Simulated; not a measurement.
# How long does r²SCAN take for C5H9BSi?

C5H9BSi (SMILES BC1=CCC([SiH3])=C1) has 16 atoms, and is taken here as neutral and with spin multiplicity 1. A run at the r²SCAN-D4/def2-SVP level (147 basis functions) finished in 11 s, on 2 threads of an AMD EPYC (Zen 3).

Neighbour distances include: Si–C 1.87 Å, C–C 1.35 to 1.50 Å, B–C 1.54 Å, Si–H 1.46 to 1.47 Å. Single points, run with an electronic-structure code. Each one ran with 2 threads of an AMD EPYC (Zen 3).

| Method | Basis | Energy (hartree) | HOMO–LUMO gap (eV) | Wall time | Notes |
| --- | --- | --- | --- | --- | --- |
| r²SCAN-D4 | def2-SVP (147 functions) | −509.81351 | 3.23 | 11 s | no search from other starts |
| HF | STO-3G (48 functions) | −502.19499 | – | 1.9 s |  |

No ratio is drawn from the two times, since the runs differ in settings.

The r²SCAN-D4/def2-SVP run was launched with `dft run input.yaml --threads 2 --pin off --max-ram 5220MiB --events-out events.jsonl --progress --plain --runs-dir runs`.

Times are wall-clock times, each measured once on a shared host, where other jobs can slow it. The times of the program are those of a development build of December 2026. Unless noted, its times include a search for a lower state from other starts. The results hold for the settings shown, and need not be converged.
